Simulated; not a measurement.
# What PBE and CCSD(T) cost for SiH2F

SiH2F has 4 atoms, and is taken here as neutral and with spin multiplicity 2. A run at the CCSD(T)/def2-TZVPP level (101 basis functions) needed 7.0 s, on 2 threads of an Arm Neoverse V2. Every run below took under ten seconds.

Neighbour distances: Si–F 1.62 Å, H–H 0.76 Å. No bond of normal length joins SiF and H2, which come within 2.35 Å. Single points, run with an electronic-structure code. Settings: def2-TZVPP (101 functions); unrestricted. Hardware for each run: 2 threads of an Arm Neoverse V2.
- PBE-D4: 1.5 s; energy −390.29405 hartree
- r²SCAN-D4: 2.9 s; energy −390.46590 hartree
- B3LYP-D4: 1.2 s; energy −390.56832 hartree
- PBE0-D4: 1.2 s; energy −390.31756 hartree
- ωB97M-V: 4.7 s; energy −390.48737 hartree
- CCSD(T) (6 frozen orbitals): 7.0 s; energy −389.93987 hartree, correlation energy −0.39316 hartree

No ratio to PBE-D4 is drawn for the higher levels, because of different settings or searches for a lower state.

The CCSD(T) run was launched with `dft run in.yaml --threads 2 --pin off --events-out ev --progress --plain --max-ram 4352MiB`.

Each time is the wall time of a single run on a shared host, where other jobs can slow it. The program was a development build of December 2026, and later builds may differ in speed. Unless noted, its times include a search for a lower state from other starts. The results hold for the settings shown, and need not be converged.
